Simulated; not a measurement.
# What r²SCAN and CCSD(T) cost for C5H7NSe

C5H7NSe (SMILES Cc1c[se]cc1N) has 14 atoms, and is taken here as neutral and with spin multiplicity 1. A run at the CCSD(T)/def2-SVP level (151 basis functions) finished in 5.2 min, on 2 threads of an AMD EPYC (Zen 3). Every run below took under ten minutes.

Neighbour distances include: C–Se 1.87 to 1.88 Å, C–N 1.40 Å, C–C 1.37 to 1.50 Å, N–H 1.01 to 1.02 Å. Single points, run with an electronic-structure code. Hardware for each run: 2 threads of an AMD EPYC (Zen 3).

| Method | Basis | Energy (hartree) | Correlation energy (hartree) | Wall time | Notes |
| --- | --- | --- | --- | --- | --- |
| MP2 | def2-TZVPP (332 functions) | −2649.07329 | −1.30023 | 87 s | 15 frozen orbitals |
| CCSD(T) | def2-SVP (151 functions) | −2648.35868 | −1.16052 | 5.2 min | 15 frozen orbitals |

No cost ratio is given, since the runs differ in settings.

Another geometry was used too. Neighbour distances include: C–Se 1.85 to 1.86 Å, C–N 1.39 Å, C–C 1.36 to 1.49 Å, N–H 1.01 Å. Single point, run with an electronic-structure code. Settings: def2-SVP (151 functions); no search from other starts. r²SCAN-D4 took 9.0 s on 2 threads of an AMD EPYC (Zen 3). Result: energy −2650.41130 hartree, HOMO–LUMO gap 3.95 eV.

The CCSD(T)/def2-SVP run was launched with `dft run input.yaml --threads 2 --pin off --max-ram 5220MiB --events-out events.jsonl --progress --plain --runs-dir runs`.

Each time is the wall time of a single run on a shared host, where other jobs can slow it. The program was a development build of December 2026, and later builds may differ in speed. Unless noted, its times include a search for a lower state from other starts. The results hold for the settings shown, and need not be converged.
